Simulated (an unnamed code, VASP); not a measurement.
# SnGe17H24: results and run times by method

The system is a wire of composition SnGe17H24. A run at the HSE06 level (42 atoms, 1×1×1 k mesh) finished in 67 s in the unnamed code, on one NVIDIA H100 GPU and 2 threads of an AMD EPYC 7R13 (Zen 3).

Cell: 42 atoms, edges of 18.400, 18.400 and 12.040 Å, angles of 90°. Single point with forces, populations and analysis of states, computed with the unnamed code. Settings: plane waves to 420 eV with PAW; a 1×1×1 k mesh; no spin polarisation. HSE06 took 67 s on one NVIDIA H100 GPU and 2 threads of an AMD EPYC 7R13 (Zen 3). Result: gap 3.00 eV, largest force 0.203 eV/Å.

The cell is the same as above. Single point with forces and stress, computed with VASP 6.6.1. Settings: plane waves to 410 eV with PAW (Ge_d, H, Sn_d); a 1×1×2 k mesh; no spin polarisation; PBEsol. Result: gap 2.17 eV, largest force 0.024 eV/Å.

The HSE06 run was launched with `dft run in.yaml --threads 2 --pin off --max-ram 30400MiB --runs-dir r --events-out ev --progress --plain --backend cuda --devices 0, --max-vram 18GiB`.

Times are wall-clock times, each measured once on a host shared with other jobs, which makes it rough. Other jobs may have used the GPU too. The unnamed code was a development build of December 2026, and later builds may differ in speed. Gaps lie between the cell's highest filled and lowest empty level on the k mesh. The results hold for the settings shown, and need not be converged.
